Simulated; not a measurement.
# Timings for C2NP: r²SCAN and PBE0

C2NP (SMILES N#CC#P) has 4 atoms, and is taken here as neutral and with spin multiplicity 3, which need not be its ground state. A run at the PBE0/def2-TZVPD level (154 basis functions) finished in 37 s, on 1 thread of an AMD EPYC (Zen 3). Every run below took under a minute.

Neighbour distances: C–P 1.55 Å, C–N 1.17 Å, C–C 1.37 Å. Single point, computed with an electronic-structure code. Settings: def2-TZVPD (154 functions); unrestricted. PBE0 took 37 s on 1 thread of an AMD EPYC (Zen 3). Result: energy −471.90812 hartree.

Another geometry was used too. Neighbour distances: C–P 1.56 Å, C–N 1.16 Å, C–C 1.35 Å. Single point, computed with an electronic-structure code. Settings: def2-SVP (60 functions); unrestricted; no search from other starts. r²SCAN-D4 took 36 s on 1 thread of an AMD EPYC (Zen 3). Result: energy −471.83250 hartree.

The PBE0/def2-TZVPD run was launched with `dft run input.yaml --threads 1 --pin off --max-ram 2610MiB --events-out events.jsonl --progress --plain --runs-dir runs`.

Each time is the wall time of a single run on a shared host, where other jobs can slow it. The times of the program are those of a development build of December 2026. Unless noted, its times include a search for a lower state from other starts. The results hold for the settings shown, and need not be converged.
